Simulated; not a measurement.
# Timings for CH2BClF2: LDA, CCSD(T) and more

CH2BClF2 (SMILES FBC(F)Cl) has 7 atoms, and is taken here as neutral and with spin multiplicity 1. A run at the CCSD(T)/def2-TZVPP level (194 basis functions) finished in 95 s, on 2 threads of an Arm Neoverse V1. Every run below took under five minutes.

Neighbour distances include: C–Cl 1.80 Å, C–F 1.36 Å, B–F 1.32 Å, B–C 1.58 Å. Single points, run with an electronic-structure code. Each one ran with 2 threads of an Arm Neoverse V1.

| Method | Basis | Energy (hartree) | Correlation energy (hartree) | HOMO–LUMO gap (eV) | Dipole (D) | Wall time | Notes |
| --- | --- | --- | --- | --- | --- | --- | --- |
| LDA | def2-TZVPP (194 functions) | −720.81745 | – | 4.75 | – | 1.3 s |  |
| BLYP-D4 | def2-TZVPP (194 functions) | −724.17782 | – | 4.97 | – | 2.2 s |  |
| B97M-V | def2-TZVPP (194 functions) | −724.03030 | – | 5.67 | – | 11 s |  |
| r²SCAN-D4 | def2-TZVPP (194 functions) | −724.06105 | – | 5.58 | 0.93 | 5.5 s | also forces |
| HSE06-D4 | def2-TZVPP (194 functions) | −723.77223 | – | 6.63 | – | 3.4 s |  |
| LC-ωPBE | def2-TZVPP (194 functions) | −723.92993 | – | 12.59 | – | 2.8 s |  |
| PBE0-D4 | def2-TZVPP (194 functions) | −723.79197 | – | 7.42 | – | 3.0 s |  |
| B2PLYP | def2-TZVPP (194 functions) | −723.91836 | – | – | – | 5.5 s | 9 frozen orbitals |
| MP2 | def2-QZVPP (358 functions) | −723.31655 | −1.03061 | – | – | 19 s | 9 frozen orbitals |
| RPA@PBE | def2-TZVPP (194 functions) | −723.68735 | −1.48714 | – | – | 5.5 s | 9 frozen orbitals |
| CCSD(T) | def2-TZVPP (194 functions) | −723.27240 | −1.01071 | – | – | 95 s | 9 frozen orbitals |

On like hardware and at like settings, B2PLYP/def2-TZVPP took about 4.2 times as long as LDA/def2-TZVPP, RPA@PBE/def2-TZVPP about 4.2 times and CCSD(T)/def2-TZVPP about 73 times. No ratio to LDA/def2-TZVPP is drawn for r²SCAN-D4/def2-TZVPP or MP2/def2-QZVPP, since the runs differ in settings.

The CCSD(T)/def2-TZVPP run was launched with `dft run in.yaml --threads 2 --pin off --events-out ev --progress --plain --max-ram 4352MiB`.

Times are wall-clock times, each measured once on a host shared with other jobs, which makes it rough. The program was a development build of December 2026, and later builds may differ in speed. Unless noted, its times include a search for a lower state from other starts. The results hold for the settings shown, and need not be converged.
